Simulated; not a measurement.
# BSiH3O: results and run times by method

BSiH3O has 6 atoms, and is taken here as neutral and with spin multiplicity 1. A run at the CCSD(T)/def2-TZVPP level (146 basis functions) needed 8.5 s, on 2 threads of an AMD EPYC 7B13 (Zen 3).

Neighbour distances: Si–O 1.66 Å, B–Si 2.01 Å, O–H 0.96 Å, B–H 1.20 Å. Single points, computed with an electronic-structure code. Settings: def2-TZVPP (146 functions). Each run used 2 threads of an AMD EPYC 7B13 (Zen 3).

| Method | Energy (hartree) | Correlation energy (hartree) | HOMO–LUMO gap (eV) | Wall time | Notes |
| --- | --- | --- | --- | --- | --- |
| PBE-D4 | −391.09669 | – | – | 0.95 s |  |
| r²SCAN-D4 | −391.28105 | – | – | 1.7 s |  |
| B3LYP-D4 | −391.40428 | – | – | 1.2 s |  |
| PBE0-D4 | −391.12700 | – | 3.44 | 1.2 s |  |
| ωB97M-V | −391.30992 | – | – | 3.4 s |  |
| CCSD(T) | −390.72234 | −0.49034 | – | 8.5 s | 7 frozen orbitals |

On like hardware and at like settings, ωB97M-V took about 2.0 times as long as r²SCAN-D4, and CCSD(T) about 5.0 times.

The CCSD(T) run was launched with `dft run in.yaml --threads 2 --pin off --events-out ev --progress --plain --max-ram 4352MiB`.

Times are wall-clock times, each measured once on a host shared with other jobs, which makes it rough. The program was a development build of December 2026, and later builds may differ in speed. Unless noted, its times include a search for a lower state from other starts. The results hold for the settings shown, and need not be converged.
